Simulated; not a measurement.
Timings for CH3BF: PBE, CCSD(T) and more

CH3BF has 6 atoms, and is taken here as neutral and with spin multiplicity 2. A run at the CCSD(T)/def2-TZVPP level (135 basis functions) needed 38 s, on 2 threads of an Arm Neoverse V2. Every run below took under a minute.

Neighbour distances: C–F 1.32 Å, B–C 1.51 Å, C–H 1.09 Å, B–H 1.19 Å. Single points, computed with an electronic-structure code. Settings: def2-TZVPP (135 functions); unrestricted. Hardware for each run: 2 threads of an Arm Neoverse V2.

Method     Energy (hartree)  Correlation energy (hartree)  Wall time  Notes
PBE-D4     −164.40150        –                             1.6 s
r²SCAN-D4  −164.51100        –                             3.5 s
B3LYP-D4   −164.60921        –                             2.2 s
PBE0-D4    −164.41322        –                             2.1 s
ωB97M-V    −164.53074        –                             6.5 s
CCSD(T)    −164.28132        −0.53407                      38 s       3 frozen orbitals

No ratio to PBE-D4 is drawn for the higher levels, because of different settings or searches for a lower state.

Neighbour distances at the start: C–F 1.33 Å, B–C 1.52 Å, C–H 1.11 Å, B–H 1.21 Å. Geometry optimisations, computed with an electronic-structure code. Settings: def2-TZVP (111 functions); unrestricted.

Method   Energy (hartree)  Correlation energy (hartree)  Dipole (D)  Wall time  Hardware
PBE0-D4  −164.41247        –                             1.17        22 s       1 thread, Arm Neoverse V1
MP2      −164.22787        −0.48135                      –           48 s       1 thread, Arm Neoverse N1

No cost ratio is given, since the runs differ in hardware and settings.

The CCSD(T)/def2-TZVPP run was launched with:
    dft run in.yaml --threads 2 --pin off --events-out ev --progress --plain --max-ram 4352MiB

Times are wall-clock times, each measured once on a shared host, where other jobs can slow it. The times of the program are those of a development build of December 2026. Unless noted, its times include a search for a lower state from other starts. Results belong to these settings; their convergence is not shown here.
